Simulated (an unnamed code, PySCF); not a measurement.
# Timings for GaNH4O2: PBE, CCSD(T) and more

GaNH4O2 has 8 atoms, and is taken here as neutral and with spin multiplicity 1. A run at the CCSD(T)/def2-TZVPP level (197 basis functions) took 61 s in the unnamed code, on 4 threads of an Arm Neoverse V1.

Neighbour distances: Ga–O 1.78 Å, Ga–N 1.82 Å, O–H 0.96 Å, N–H 1.01 Å. The geometry need not be a minimum. Single points, run with the unnamed code. Hardware for each run: 4 threads of an Arm Neoverse V1.

| Method | Basis | Energy (hartree) | Correlation energy (hartree) | HOMO–LUMO gap (eV) | Wall time | Notes |
| --- | --- | --- | --- | --- | --- | --- |
| BLYP-D4 | def2-TZVPP (197 functions) | −2132.67908 | – | – | 1.2 s |  |
| PBE-D4 | def2-TZVPP (197 functions) | −2132.12689 | – | – | 1.2 s |  |
| B97M-V | def2-TZVPP (197 functions) | −2132.20969 | – | – | 5.5 s |  |
| r²SCAN-D4 | def2-TZVPP (197 functions) | −2132.52881 | – | – | 2.6 s |  |
| B3LYP-D4 | def2-TZVPP (197 functions) | −2132.70061 | – | – | 1.9 s |  |
| PBE0-D4 | def2-TZVPP (197 functions) | −2132.16573 | – | 7.08 | 1.9 s |  |
| ωB97M-V | def2-TZVPP (197 functions) | −2132.47053 | – | – | 6.0 s |  |
| PBE-QIDH | def2-TZVPP (197 functions) | −2131.80410 | – | – | 3.2 s | 12 frozen orbitals |
| MP2 | def2-QZVPP (380 functions) | −2131.21887 | −1.23321 | – | 11 s | 12 frozen orbitals |
| RPA@PBE | def2-TZVPP (197 functions) | −2131.27814 | −1.40925 | – | 3.0 s | 12 frozen orbitals |
| CCSD(T) | def2-TZVPP (197 functions) | −2130.90147 | −0.96715 | – | 61 s | 12 frozen orbitals |

On like hardware and at like settings, PBE-QIDH/def2-TZVPP took about 2.7 times as long as PBE-D4/def2-TZVPP, RPA@PBE/def2-TZVPP about 2.5 times and CCSD(T)/def2-TZVPP about 51 times. No ratio to PBE-D4/def2-TZVPP is drawn for MP2/def2-QZVPP, since the runs differ in settings.

Another geometry was used too. Neighbour distances: Ga–O 1.78 Å, Ga–N 1.81 Å, O–H 0.96 Å, N–H 1.01 Å. Single points, run with PySCF 2.14.0. Each one ran with 1 thread of an Intel Xeon at 2.5 GHz (Skylake/Cascade Lake).

| Method | Basis | Energy (hartree) | Correlation energy (hartree) | HOMO–LUMO gap (eV) | Dipole (D) | Notes |
| --- | --- | --- | --- | --- | --- | --- |
| SVWN5 | 3-21G (57 functions) | −2117.41960 | – | 4.15 | 2.43 | also forces |
| TPSS | cc-pVTZ (189 functions) | −2132.67470 | – | 4.90 | 2.00 | also forces |
| HF | def2-SVP (94 functions) | −2129.42125 | – | 13.89 | 2.45 | also forces |
| PBE0 | def2-SVP (94 functions) | −2131.65210 | – | 7.11 | 2.24 | also forces |
| MP2 | def2-TZVP (165 functions) | −2130.84871 | −0.91681 | – | – | 12 frozen orbitals; also forces |
| CCSD | 6-31G* (82 functions) | −2130.29246 | −0.76875 | – | – | 12 frozen orbitals |

The CCSD(T)/def2-TZVPP run was launched with `dft run in.yaml --threads 4 --pin off --events-out ev --progress --plain --max-ram 9574MiB`.

Times are wall-clock times, each measured once on a host shared with other jobs, which makes it rough. The times of the unnamed code are those of a development build of December 2026. Unless noted, its times include a search for a lower state from other starts. Results belong to these settings; their convergence is not shown here.
